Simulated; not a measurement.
The cost of calculations on C2H8BGa

C2H8BGa (SMILES B[CH2][GaH][CH3]) has 12 atoms, and is taken here as neutral and with spin multiplicity 1. A run at the CCSD(T)/def2-TZVPP level (253 basis functions) took 2.6 min, on 4 threads of an Arm Neoverse V1. Every run below took under five minutes.

Neighbour distances include: Ga–C 1.96 to 2.02 Å, B–C 1.51 Å, Ga–H 1.57 Å, C–H 1.09 to 1.10 Å. Single points, computed with an electronic-structure code. Each run used 4 threads of an Arm Neoverse V1.

Method     Basis                       Energy (hartree)  Correlation energy (hartree)  HOMO–LUMO gap (eV)  Dipole (D)  Wall time  Notes
PBE-D4     def2-TZVPP (253 functions)  −2030.29461       –                             4.18                1.61        2.6 s      also forces
r²SCAN-D4  def2-TZVPP (253 functions)  −2030.66855       –                             4.66                1.55        4.8 s      also forces
PBE0-D4    def2-TZVPP (253 functions)  −2030.36091       –                             6.15                –           3.0 s
ωB97M-V    def2-TZVPP (253 functions)  −2030.57042       –                             10.06               1.49        12 s       also forces
ωB97X-V    def2-TZVPP (253 functions)  −2030.54433       –                             10.40               –           8.0 s
B2PLYP     def2-TZVPP (253 functions)  −2030.27466       –                             –                   –           5.5 s      12 frozen orbitals
MP2        def2-QZVPP (500 functions)  −2029.36441       −0.97239                      –                   –           23 s       12 frozen orbitals
CCSD(T)    def2-TZVPP (253 functions)  −2029.11147       −0.76480                      –                   –           2.6 min    12 frozen orbitals

At the same numerical settings on the same kind of machine, r²SCAN-D4/def2-TZVPP took about 1.9 times as long as PBE-D4/def2-TZVPP, and ωB97M-V/def2-TZVPP about 4.5 times. No ratio to PBE-D4/def2-TZVPP is drawn for the other higher levels, since the runs differ in settings.

The CCSD(T)/def2-TZVPP run was launched with:
    dft run in.yaml --threads 4 --pin off --events-out ev --progress --plain --max-ram 10444MiB

Each time is the wall time of a single run on a host shared with other jobs, which makes it rough. The program was a development build of December 2026, and later builds may differ in speed. Unless noted, its times include a search for a lower state from other starts. The results hold for the settings shown, and need not be converged.
